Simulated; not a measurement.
# What HF and r²SCAN cost for BSi2H2F

BSi2H2F (SMILES B[Si](F)=[Si]) has 6 atoms, and is taken here as neutral and with spin multiplicity 3, which need not be its ground state. A run at the r²SCAN-D4/def2-SVP level (74 basis functions) needed 3.3 s, on 1 thread of an Intel Xeon Platinum 8488C (Sapphire Rapids). Every run below took under ten seconds.

Neighbour distances: Si–Si 2.25 Å, Si–F 1.68 Å, B–Si 1.91 Å, B–H 1.18 Å. Single points, run with an electronic-structure code. Settings: unrestricted. Each one ran with 1 thread of an Intel Xeon Platinum 8488C (Sapphire Rapids).
- r²SCAN-D4 (def2-SVP, 74 functions; no search from other starts): 3.3 s; energy −704.38579 hartree
- HF (STO-3G, 30 functions): 0.73 s; energy −694.63706 hartree

No cost ratio is given, since the runs differ in settings.

The r²SCAN-D4/def2-SVP run was launched with `dft run input.yaml --threads 1 --pin off --max-ram 2610MiB --events-out events.jsonl --progress --plain --runs-dir runs`.

Times are wall-clock times, each measured once on a shared host, where other jobs can slow it. The program was a development build of December 2026, and later builds may differ in speed. Unless noted, its times include a search for a lower state from other starts. The results hold for the settings shown, and need not be converged.
